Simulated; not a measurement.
# MgCd16Si15P32: results and run times by method

The system is a supercell of composition MgCd16Si15P32. A run at the HSE06 level (64 atoms, 1×1×1 shifted k mesh) finished in 22 s, on one NVIDIA GB200 GPU and 8 threads of an Arm Neoverse V2.

Cell: 64 atoms, edges of 11.289, 11.289 and 10.501 Å, angles of 90°, 20.91 Å³ per atom. Single point with forces, populations and analysis of states, computed with an electronic-structure code. Settings: plane waves to 420 eV with PAW; a 1×1×1 shifted k mesh; no spin polarisation; symmetry off. HSE06 took 22 s on one NVIDIA GB200 GPU and 8 threads of an Arm Neoverse V2. Result: largest force 0.274 eV/Å.

At one k point in this cell, the results of HSE06 may be off.

Starting cell: 64 atoms, edges of 11.289, 11.289 and 10.501 Å, angles of 90°, 20.91 Å³ per atom. Its atoms' positions may differ from those above. Relaxation of the atoms, run with an electronic-structure code. Further output: populations. Settings: plane waves to 420 eV with PAW; a 1×1×1 shifted k mesh; no spin polarisation; symmetry off. PBEsol took 4.5 s on one NVIDIA GB200 GPU and 8 threads of an Arm Neoverse V2. Result: gap 0.11 eV.

The HSE06 run was launched with `dft run in.yaml --threads 8 --pin off --max-ram 118750MiB --runs-dir r --events-out ev --progress --plain --backend cuda --devices 0, --max-vram 170GiB`.

Times are wall-clock times, each measured once on a shared host, where other jobs can slow it. Other jobs may have used the GPU too. The times of the program are those of a development build of December 2026. Gaps lie between the cell's highest filled and lowest empty level on the k mesh. The results hold for the settings shown, and need not be converged.
